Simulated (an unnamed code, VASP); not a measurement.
How long does HSE06 take for In4As3N?

The system is a crystal of composition In4As3N. A run at the HSE06 level (8 atoms, 2×4×2 k mesh) took 2.0 min in the unnamed code, on one NVIDIA H100 GPU and 2 threads of an AMD EPYC 7R13 (Zen 3).

Cell: 8 atoms, space group Pm, edges of 6.740, 4.100 and 7.157 Å, angles of 90°, 90.4° and 90°, 24.72 Å³ per atom. Single points with forces, stress and bands on a path, computed with the unnamed code. Settings: no spin polarisation.

Method  Basis        k mesh  Gap (eV)  Pressure (GPa)  Largest force (eV/Å)  Wall time  Hardware                                            Notes
PBE     PAW, 420 eV  4×6×4   none      2.3             0.090                 43 s       2 threads, AMD EPYC 7R13 (Zen 3)                    also fields on a grid
r²SCAN  PAW, 500 eV  4×6×4   none      0.0             0.003                 43 s       2 threads, AMD EPYC 7R13 (Zen 3)                    also fields on a grid
HSE06   PAW, 420 eV  2×4×2   0.33      −0.1            0.164                 2.0 min    1 × NVIDIA H100 + 2 threads, AMD EPYC 7R13 (Zen 3)

No ratio to PBE is drawn for r²SCAN or HSE06, since the runs differ in hardware or settings.

The cell is the same as above. Single points with forces and stress, run with VASP 6.6.1.

Method   Basis                      k mesh  Gap (eV)  Pressure (GPa)  Largest force (eV/Å)  Hardware                                 Notes
PBE+SOC  PAW (As, In_d, N), 600 eV  4×6×4   –         2.4             0.090                 1 MPI rank, Intel Xeon (Emerald Rapids)  noncollinear spin; also populations and fields on a grid
r²SCAN   PAW (As, In_d, N), 660 eV  4×6×4   0.09      0.1             0.029                 1 MPI rank, Intel Xeon                   no spin polarisation
HSE06    PAW (As, In_d, N), 520 eV  2×4×2   0.33      −0.3            0.162                 1 MPI rank, Intel Xeon                   no spin polarisation

Starting cell: 8 atoms, space group Pm, edges of 6.825, 4.134 and 7.266 Å, angles of 90°, 90.4° and 90°, 25.63 Å³ per atom. Relaxation of cell and atoms, computed with the unnamed code. Settings: plane waves to 500 eV with PAW; a 4×6×4 k mesh; no spin polarisation. r²SCAN took 2.7 min on 2 threads of an AMD EPYC 7R13 (Zen 3). Result: relaxed volume 24.72 Å³/atom, gap 0.09 eV.

The r²SCAN (unnamed code, relaxation) run was launched with:
    dft run input.yaml --threads 2 --pin off --max-ram 29491MiB --backend cpu --events-out ev --progress --plain --runs-dir out

Each time is the wall time of a single run on a shared host, where other jobs can slow it. Other jobs may have used the GPU too. The times of the unnamed code are those of a development build of December 2026. Gaps are read on the k mesh, which can miss the band edges. Results belong to these settings; their convergence is not shown here.
